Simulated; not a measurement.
# The cost of calculations on CdI2

CdI2 has 3 atoms, and is taken here with a charge of +1 and with spin multiplicity 2. A run at the PBE0-D4/def2-TZVP level (140 basis functions) took 26 s, on 4 threads of an Intel Xeon at 2.5 GHz, building on an earlier run. Every run below took under a minute.

Neighbour distances: Cd–I 2.59 Å. Single points, run with an electronic-structure code. Settings: def2-TZVP (140 functions); unrestricted; no search from other starts; core potential; started from an earlier run. Each one ran with 4 threads of an Intel Xeon at 2.5 GHz.

| Method | Energy (hartree) | Wall time |
| --- | --- | --- |
| PBE-D4 | −762.94439 | 11 s |
| r²SCAN-D4 | −763.24759 | 27 s |
| PBE0-D4 | −762.97542 | 26 s |

No ratio to PBE-D4 is drawn for r²SCAN-D4 or PBE0-D4, because of a start from an earlier run.

The PBE0-D4 run was launched with `dft run in.yaml --threads 4 --pin off --events-out ev --progress --plain --max-ram 3916MiB`.

Times are wall-clock times, each measured once on a host shared with other jobs, which makes it rough. The program was a development build of December 2026, and later builds may differ in speed. Results belong to these settings; their convergence is not shown here.
